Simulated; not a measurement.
How long does CCSD(T) take for C6H8B2?

C6H8B2 (SMILES BC1=CC=C(C=C)B1) has 16 atoms, and is taken here as neutral and with spin multiplicity 1. A run at the CCSD(T)/def2-SVP level (152 basis functions) needed 1.9 min, on 2 threads of an Intel Xeon at 2.5 GHz (Skylake/Cascade Lake). Every run below took under five minutes.

Neighbour distances: C–C 1.36 to 1.47 Å, B–C 1.53 to 1.62 Å, C–H 1.10 to 1.11 Å, B–H 1.21 to 1.22 Å. Single points, computed with an electronic-structure code. Hardware for each run: 2 threads of an Intel Xeon at 2.5 GHz (Skylake/Cascade Lake).

Method   Basis                       Energy (hartree)  Correlation energy (hartree)  Wall time  Notes
MP2      def2-TZVPP (360 functions)  −282.37861        −1.12986                      57 s       8 frozen orbitals
CCSD(T)  def2-SVP (152 functions)    −281.99341        −1.04771                      1.9 min    8 frozen orbitals

No cost ratio is given, since the runs differ in settings.

Another geometry was used too. Neighbour distances: C–C 1.33 to 1.46 Å, B–C 1.53 to 1.60 Å, C–H 1.08 to 1.09 Å, B–H 1.16 to 1.17 Å. Single point, run with an electronic-structure code. Settings: def2-SVP (152 functions); no search from other starts. r²SCAN-D4 took 7.2 s on 2 threads of an Intel Xeon at 2.5 GHz (Skylake/Cascade Lake). Result: energy −282.66634 hartree, HOMO–LUMO gap 1.63 eV.

The CCSD(T)/def2-SVP run was launched with:
    dft run input.yaml --threads 2 --pin off --max-ram 5220MiB --events-out events.jsonl --progress --plain --runs-dir runs

Times are wall-clock times, each measured once on a shared host, where other jobs can slow it. The program was a development build of December 2026, and later builds may differ in speed. Unless noted, its times include a search for a lower state from other starts. Results belong to these settings; their convergence is not shown here.
